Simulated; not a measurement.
# How long does B3LYP take for AlH2OBrCl2?

AlH2OBrCl2 has 7 atoms, and is taken here as neutral and with spin multiplicity 1. A geometry optimisation at the B3LYP-D4/def2-SVP level (110 basis functions) finished in 25 s, on 2 threads of an Intel Xeon Platinum 8488C (Sapphire Rapids).

Neighbour distances at the start: Al–Br 2.37 Å, Al–Cl 2.08 to 2.09 Å, O–H 0.97 Å. No bond of normal length joins AlBrCl2 and H2O, which come within 2.81 Å. Geometry optimisation, run with an electronic-structure code. Settings: def2-SVP (110 functions). B3LYP-D4 took 25 s on 2 threads of an Intel Xeon Platinum 8488C (Sapphire Rapids). Result: energy −3813.01343 hartree, dipole 5.21 D.

Neighbour distances at the start: Al–Br 2.37 Å, Al–Cl 2.08 Å, O–H 0.97 to 0.99 Å. No bond of normal length joins AlBrCl2 and H2O, which come within 2.75 Å. Geometry optimisation, computed with an electronic-structure code. Settings: def2-SVP (110 functions). PBE0 took 18 s on 2 threads of an AMD EPYC 9R45 (Zen 5). Result: energy −3812.13784 hartree, dipole 5.22 D.

The B3LYP-D4 run was launched with `dft run input.yaml --threads 2 --pin off --max-ram 3072MiB --backend cpu --events-out ev --progress --plain --runs-dir out`.

Each time is the wall time of a single run on a host shared with other jobs, which makes it rough. The program was a development build of December 2026, and later builds may differ in speed. Unless noted, its times include a search for a lower state from other starts. The results hold for the settings shown, and need not be converged.
